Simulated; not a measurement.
# Timings for AlSiNHF2: HF and r²SCAN

AlSiNHF2 (SMILES [F][Al-]1([F])[N][SiH+]1) has 6 atoms, and is taken here as neutral and with spin multiplicity 2. A run at the r²SCAN-D4/def2-SVP level (83 basis functions) finished in 3.3 s, on 2 threads of an Arm Neoverse V1. Every run below took under ten seconds.

Neighbour distances include: Al–Si 2.58 Å, Al–F 1.65 Å, Si–N 1.64 Å, Al–N 1.81 Å. Single points, computed with an electronic-structure code. Settings: unrestricted. Each run used 2 threads of an Arm Neoverse V1.
- r²SCAN-D4 (def2-SVP, 83 functions; no search from other starts): 3.3 s; energy −786.53909 hartree
- HF (STO-3G, 34 functions): 0.50 s; energy −775.03435 hartree

No ratio is drawn from the two times, since the runs differ in settings. ⟨S²⟩ of the unrestricted determinant reaches 0.96, against 0.75 for a pure spin state.

The r²SCAN-D4/def2-SVP run was launched with `dft run input.yaml --threads 2 --pin off --max-ram 4350MiB --events-out events.jsonl --progress --plain --runs-dir runs`.

Times are wall-clock times, each measured once on a shared host, where other jobs can slow it. The times of the program are those of a development build of December 2026. Unless noted, its times include a search for a lower state from other starts. Results belong to these settings; their convergence is not shown here.
